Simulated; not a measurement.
# C5H8O: results and run times by method

C5H8O (SMILES CC1C=COC1) has 14 atoms, and is taken here as neutral and with spin multiplicity 1. A run at the CCSD(T)/def2-TZVPP level (298 basis functions) finished in 19 min, on 4 threads of an Arm Neoverse V1.

Neighbour distances: C–O 1.36 to 1.44 Å, C–C 1.33 to 1.54 Å, C–H 1.08 to 1.09 Å. Single points, computed with an electronic-structure code. Each one ran with 4 threads of an Arm Neoverse V1.

| Method | Basis | Energy (hartree) | Correlation energy (hartree) | HOMO–LUMO gap (eV) | Dipole (D) | Wall time | Notes |
| --- | --- | --- | --- | --- | --- | --- | --- |
| PBE-D4 | def2-TZVPP (298 functions) | −270.30844 | – | 4.72 | 1.07 | 3.6 s | also forces |
| r²SCAN-D4 | def2-TZVPP (298 functions) | −270.48829 | – | 5.19 | 1.11 | 7.5 s | also forces |
| PBE0-D4 | def2-TZVPP (298 functions) | −270.33403 | – | 6.91 | – | 3.9 s |  |
| ωB97M-V | def2-TZVPP (298 functions) | −270.52530 | – | 10.99 | 1.15 | 16 s | also forces |
| ωB97X-V | def2-TZVPP (298 functions) | −270.56530 | – | 11.36 | – | 11 s |  |
| B2PLYP | def2-TZVPP (298 functions) | −270.41111 | – | – | – | 9.0 s | 6 frozen orbitals |
| MP2 | def2-QZVPP (582 functions) | −270.07686 | −1.13364 | – | – | 41 s | 6 frozen orbitals |
| CCSD(T) | def2-TZVPP (298 functions) | −270.08274 | −1.15177 | – | – | 19 min | 6 frozen orbitals |

On like hardware and at like settings, r²SCAN-D4/def2-TZVPP took about 2.1 times as long as PBE-D4/def2-TZVPP, and ωB97M-V/def2-TZVPP about 4.4 times. No ratio to PBE-D4/def2-TZVPP is drawn for the other higher levels, since the runs differ in settings.

The CCSD(T)/def2-TZVPP run was launched with `dft run in.yaml --threads 4 --pin off --events-out ev --progress --plain --max-ram 10444MiB`.

Each time is the wall time of a single run on a host shared with other jobs, which makes it rough. The program was a development build of December 2026, and later builds may differ in speed. Unless noted, its times include a search for a lower state from other starts. Results belong to these settings; their convergence is not shown here.
